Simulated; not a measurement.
What PBE and r²SCAN cost for Zn36NHO35

The system is a supercell of composition Zn36NHO35 with a charge of +1 per cell. A run at the r²SCAN level (73 atoms, 2×2×2 shifted k mesh) finished in 5.4 min, on 8 threads of an Arm Neoverse V2. Every run below took under ten minutes.

Cell: 73 atoms, edges of 9.840, 9.840 and 10.588 Å, angles of 90°, 90° and 120°, 12.16 Å³ per atom. Single points with forces, run with an electronic-structure code. Settings: a 2×2×2 shifted k mesh; spin-polarised; total moment held. Each one ran with 8 threads of an Arm Neoverse V2.

Method  Basis                         Gap (eV)  Largest force (eV/Å)  Net moment (μB)  Wall time  Notes
PBE     PAW (an earlier set), 420 eV  none      0.212                 1.00             3.4 min    started from an earlier run; also populations, field gradients and analysis of states
r²SCAN  PAW (an earlier set), 500 eV  none      0.140                 1.00             5.4 min

No ratio is drawn from the two times, since the runs differ in settings.

The r²SCAN run was launched with:
    dft run input.yaml --threads 8 --pin off --max-ram 19783MiB --backend cpu --events-out ev --progress --plain --runs-dir out

Times are wall-clock times, each measured once on a host shared with other jobs, which makes it rough. The times of the program are those of a development build of December 2026. With spin, its times can include a search for a lower state. The results hold for the settings shown, and need not be converged.
